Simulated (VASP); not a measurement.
# What PBE and HSE06 cost for Lu2BiN2

The system is a crystal of composition Lu2BiN2. A run at the HSE06 level (5 atoms, 3×3×3 k mesh) needed 60 min in VASP, with 1 MPI rank on an AMD EPYC (Zen 5).

Cell: 5 atoms, space group I4/mmm, edges of 3.944, 3.944 and 6.888 Å, angles of 73.4°, 73.4° and 90°, 19.60 Å³ per atom. Single points with forces and stress, computed with VASP 6.6.1. Settings: no spin polarisation. Hardware for each run: 1 MPI rank on an AMD EPYC (Zen 5).
- PBE (plane waves to 600 eV with PAW (Bi_d, Lu, N); 9×9×9 mesh): 6.5 min; no gap, pressure −4.9 GPa, largest force 2.381 eV/Å
- HSE06 (plane waves to 520 eV with PAW (Bi_d, Lu, N); 3×3×3 mesh): 60 min; no gap, pressure −7.0 GPa, largest force 3.020 eV/Å

No ratio is drawn from the two times, since the runs differ in settings. The forces show that the atoms are well away from equilibrium. The time of HSE06 includes a first step with PBE, which took 25 s.

Each step of the HSE06 run was launched with `mpirun -np 1 vasp_std > vasp.out`.

Times are wall-clock times, each measured once on a shared host, where other jobs can slow it. The 3×3×3 mesh is coarse, and a denser one would cost more. The results hold for the settings shown, and need not be converged.
